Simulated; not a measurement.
# What PBE and PBE0 cost for Au3H6

Au3H6 has 9 atoms, and is taken here with a charge of +1 and with spin multiplicity 1. A run at the PBE0-D4/def2-TZVP level (156 basis functions) took 2.0 s, on 4 threads of an Arm Neoverse V2, building on an earlier run. Every run below took under ten seconds.

Neighbour distances: Au–Au 2.69 to 2.75 Å, Au–H 1.60 to 1.94 Å. Single points, computed with an electronic-structure code. Settings: def2-TZVP (156 functions); no search from other starts; core potential; started from an earlier run. Hardware for each run: 4 threads of an Arm Neoverse V2.

| Method | Energy (hartree) | HOMO–LUMO gap (eV) | Wall time |
| --- | --- | --- | --- |
| PBE-D4 | −410.64341 | 2.05 | 1.6 s |
| r²SCAN-D4 | −410.70126 | 2.32 | 3.4 s |
| PBE0-D4 | −410.49671 | 3.80 | 2.0 s |

No ratio to PBE-D4 is drawn for r²SCAN-D4 or PBE0-D4, because of a start from an earlier run.

The PBE0-D4 run was launched with `dft run in.yaml --threads 4 --pin off --events-out ev --progress --plain --max-ram 3916MiB`.

Each time is the wall time of a single run on a shared host, where other jobs can slow it. The program was a development build of December 2026, and later builds may differ in speed. The results hold for the settings shown, and need not be converged.
